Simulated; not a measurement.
The cost of calculations on LiH8O4

LiH8O4 has 13 atoms, and is taken here with a charge of +2 and with spin multiplicity 2. A run at the PBE0-D4/def2-TZVP level (186 basis functions) took 3.1 s, on 4 threads of an Arm Neoverse V1, building on an earlier run. Every run below took under ten seconds.

Neighbour distances: Li–O 1.93 Å, O–H 0.97 Å. Single points, run with an electronic-structure code. Settings: def2-TZVP (186 functions); unrestricted; no search from other starts; started from an earlier run. Each run used 4 threads of an Arm Neoverse V1.

Method     Energy (hartree)  Wall time
PBE-D4     −312.39638        2.3 s
r²SCAN-D4  −312.57757        5.5 s
PBE0-D4    −312.37030        3.1 s

No ratio to PBE-D4 is drawn for r²SCAN-D4 or PBE0-D4, because of a start from an earlier run.

The PBE0-D4 run was launched with:
    dft run in.yaml --threads 4 --pin off --events-out ev --progress --plain --max-ram 3916MiB

Each time is the wall time of a single run on a shared host, where other jobs can slow it. The program was a development build of December 2026, and later builds may differ in speed. The results hold for the settings shown, and need not be converged.
